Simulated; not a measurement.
How long does HSE06 take for ZrTa7O19?

The system is a supercell of composition ZrTa7O19 with a charge of −1 per cell. A run at the HSE06 level (27 atoms, 1×1×1 shifted k mesh) finished in 37 s, on 8 threads of an Arm Neoverse V2, building on an earlier run.

Cell: 27 atoms, edges of 12.505, 6.727 and 13.272 Å, angles of 68.6°, 30.1° and 81.3°, 18.07 Å³ per atom. Single points with forces, run with an electronic-structure code. Settings: a 1×1×1 shifted k mesh; no spin polarisation. Each one ran with 8 threads of an Arm Neoverse V2.

Method  Basis                         Gap (eV)  Largest force (eV/Å)  Wall time  Notes
PBEsol  PAW (an earlier set), 550 eV  0.90      0.020                 4.9 s
r²SCAN  PAW (an earlier set), 500 eV  1.14      0.337                 6.5 s
HSE06   PAW (an earlier set), 420 eV  1.76      0.466                 37 s       started from an earlier run; also populations and analysis of states

No ratio to PBEsol is drawn for r²SCAN or HSE06, since the runs differ in settings.

The HSE06 run was launched with:
    dft run input.yaml --threads 8 --pin off --max-ram 19783MiB --backend cpu --events-out ev --progress --plain --runs-dir out

Times are wall-clock times, each measured once on a host shared with other jobs, which makes it rough. The times of the program are those of a development build of December 2026. Gaps lie between the cell's highest filled and lowest empty level on the k mesh. The 1×1×1 mesh is coarse, and a denser one would cost more. The results hold for the settings shown, and need not be converged.
